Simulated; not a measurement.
# How long does r²SCAN take for CH6BNS?

CH6BNS (SMILES BN(C)S) has 10 atoms, and is taken here as neutral and with spin multiplicity 1. A run at the r²SCAN-D4/def2-SVP level (90 basis functions) took 2.5 s, on 2 threads of an Intel Xeon at 2.5 GHz (Skylake/Cascade Lake). Every run below took under ten seconds.

Neighbour distances include: N–S 1.73 Å, C–N 1.45 Å, B–N 1.39 Å, S–H 1.35 Å. Single points, run with an electronic-structure code. Each one ran with 2 threads of an Intel Xeon at 2.5 GHz (Skylake/Cascade Lake).

| Method | Basis | Energy (hartree) | Wall time | Notes |
| --- | --- | --- | --- | --- |
| r²SCAN-D4 | def2-SVP (90 functions) | −519.18573 | 2.5 s | no search from other starts |
| HF | STO-3G (30 functions) | −512.20512 | 0.45 s |  |

No cost ratio is given, since the runs differ in settings.

The r²SCAN-D4/def2-SVP run was launched with `dft run input.yaml --threads 2 --pin off --max-ram 4350MiB --events-out events.jsonl --progress --plain --runs-dir runs`.

Times are wall-clock times, each measured once on a host shared with other jobs, which makes it rough. The times of the program are those of a development build of December 2026. Unless noted, its times include a search for a lower state from other starts. Results belong to these settings; their convergence is not shown here.
